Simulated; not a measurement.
Timings for CuN2H6: PBE, PBE0 and more

CuN2H6 has 9 atoms, and is taken here with a charge of +2 and with spin multiplicity 2. A run at the PBE0-D4/def2-TZVP level (143 basis functions) took 7.5 s, on 2 threads of an Intel Xeon Platinum 8259CL (Cascade Lake), building on an earlier run. Every run below took under ten seconds.

Neighbour distances: Cu–N 1.92 Å, N–H 1.02 Å. Single points, run with an electronic-structure code. Settings: def2-TZVP (143 functions); unrestricted; no search from other starts; started from an earlier run. Hardware for each run: 2 threads of an Intel Xeon Platinum 8259CL (Cascade Lake).

Method     Energy (hartree)  Wall time
PBE-D4     −1752.63032       4.9 s
r²SCAN-D4  −1752.94241       8.0 s
PBE0-D4    −1752.64903       7.5 s

No ratio to PBE-D4 is drawn for r²SCAN-D4 or PBE0-D4, because of a start from an earlier run.

The PBE0-D4 run was launched with:
    dft run in.yaml --threads 2 --pin off --events-out ev --progress --plain --max-ram 4352MiB

Times are wall-clock times, each measured once on a host shared with other jobs, which makes it rough. The program was a development build of December 2026, and later builds may differ in speed. The results hold for the settings shown, and need not be converged.
